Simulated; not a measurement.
What PBEsol and HSE06 cost for K54OBr54

The system is a slab of composition K54OBr54. A run at the HSE06 level (109 atoms, 1×1×1 k mesh) needed 3.6 min, on one NVIDIA GB300 GPU and 8 threads of an Arm Neoverse V2. Every run below took under five minutes.

Cell: 109 atoms, edges of 13.895, 13.895 and 29.375 Å, angles of 90°. Single point with forces, populations and analysis of states, run with an electronic-structure code. Settings: plane waves to 420 eV with PAW; a 1×1×1 k mesh; no spin polarisation. HSE06 took 3.6 min on one NVIDIA GB300 GPU and 8 threads of an Arm Neoverse V2. Result: gap 4.62 eV, largest force 0.354 eV/Å.

Starting cell: 109 atoms, edges of 13.895, 13.895 and 29.375 Å, angles of 90°. Its atoms' positions may differ from those above. Relaxation of the atoms, run with an electronic-structure code. Further output: populations. Settings: plane waves to 420 eV with PAW; a 2×2×1 k mesh; no spin polarisation. PBEsol took 3.4 min on one NVIDIA GB300 GPU and 8 threads of an Arm Neoverse V2. Result: gap 2.80 eV.

The HSE06 run was launched with:
    dft run in.yaml --threads 8 --pin off --max-ram 118750MiB --runs-dir r --events-out ev --progress --plain --backend cuda --devices 0,

Each time is the wall time of a single run on a shared host, where other jobs can slow it. Other jobs may have used the GPU too. The program was a development build of December 2026, and later builds may differ in speed. Gaps lie between the cell's highest filled and lowest empty level on the k mesh. Results belong to these settings; their convergence is not shown here.
